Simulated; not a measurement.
How long does r²SCAN take for CH2Cl2FSi?

CH2Cl2FSi (SMILES F[CH][SiH](Cl)Cl) has 7 atoms, and is taken here as neutral and with spin multiplicity 2. A run at the r²SCAN-D4/def2-SVP level (92 basis functions) needed 1.5 s, on 2 threads of an Intel Xeon 6975P-C (Granite Rapids). Every run below took under ten seconds.

Neighbour distances include: Si–Cl 2.01 Å, Si–C 1.86 Å, C–F 1.33 Å, Si–H 1.46 Å. Single points, computed with an electronic-structure code. Settings: unrestricted. Each one ran with 2 threads of an Intel Xeon 6975P-C (Granite Rapids).

Method     Basis                    Energy (hartree)  Wall time  Notes
r²SCAN-D4  def2-SVP (92 functions)  −1348.44670       1.5 s      no search from other starts
HF         STO-3G (39 functions)    −1331.43374       0.16 s

No cost ratio is given, since the runs differ in settings.

The r²SCAN-D4/def2-SVP run was launched with:
    dft run input.yaml --threads 2 --pin off --max-ram 4350MiB --events-out events.jsonl --progress --plain --runs-dir runs

Each time is the wall time of a single run on a shared host, where other jobs can slow it. The times of the program are those of a development build of December 2026. Unless noted, its times include a search for a lower state from other starts. Results belong to these settings; their convergence is not shown here.
